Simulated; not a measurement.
# Timings for CH7GaSi2: BLYP, CCSD(T) and more

CH7GaSi2 has 11 atoms, and is taken here as neutral and with spin multiplicity 1. A run at the CCSD(T)/def2-TZVPP level (261 basis functions) finished in 3.0 min, on 4 threads of an Arm Neoverse V1.

Neighbour distances include: Ga–Si 2.37 to 2.73 Å, Si–Si 2.42 Å, Si–C 1.87 to 1.90 Å, Ga–H 1.56 Å. Single points, run with an electronic-structure code. Each one ran with 4 threads of an Arm Neoverse V1.

| Method | Basis | Energy (hartree) | Correlation energy (hartree) | HOMO–LUMO gap (eV) | Dipole (D) | Wall time | Notes |
| --- | --- | --- | --- | --- | --- | --- | --- |
| BLYP-D4 | def2-TZVPP (261 functions) | −2546.19779 | – | 3.07 | – | 2.6 s |  |
| revPBE-D4 | def2-TZVPP (261 functions) | −2545.90671 | – | 3.13 | – | 2.8 s |  |
| B97M-V | def2-TZVPP (261 functions) | −2545.64245 | – | 3.39 | – | 12 s |  |
| r²SCAN-D4 | def2-TZVPP (261 functions) | −2546.06392 | – | 3.39 | 1.96 | 7.0 s | also forces |
| CAM-B3LYP-D4 | def2-TZVPP (261 functions) | −2546.25021 | – | 6.73 | – | 5.5 s |  |
| HSE06-D4 | def2-TZVPP (261 functions) | −2545.59232 | – | 3.93 | – | 4.8 s |  |
| PBE0-D4 | def2-TZVPP (261 functions) | −2545.60959 | – | 4.68 | – | 4.5 s |  |
| B2PLYP | def2-TZVPP (261 functions) | −2545.49129 | – | – | – | 7.5 s | 20 frozen orbitals |
| MP2 | def2-QZVPP (496 functions) | −2544.02893 | −0.93988 | – | – | 47 s | 20 frozen orbitals |
| RPA@PBE | def2-TZVPP (261 functions) | −2544.11157 | −1.15401 | – | – | 6.5 s | 20 frozen orbitals |
| CCSD(T) | def2-TZVPP (261 functions) | −2543.77043 | −0.74090 | – | – | 3.0 min | 20 frozen orbitals |

With matching settings and hardware, B2PLYP/def2-TZVPP took about 2.9 times as long as BLYP-D4/def2-TZVPP, RPA@PBE/def2-TZVPP about 2.5 times and CCSD(T)/def2-TZVPP about 70 times. No ratio to BLYP-D4/def2-TZVPP is drawn for r²SCAN-D4/def2-TZVPP or MP2/def2-QZVPP, since the runs differ in settings.

The CCSD(T)/def2-TZVPP run was launched with `dft run in.yaml --threads 4 --pin off --events-out ev --progress --plain --max-ram 10444MiB`.

Times are wall-clock times, each measured once on a shared host, where other jobs can slow it. The times of the program are those of a development build of December 2026. Unless noted, its times include a search for a lower state from other starts. The results hold for the settings shown, and need not be converged.
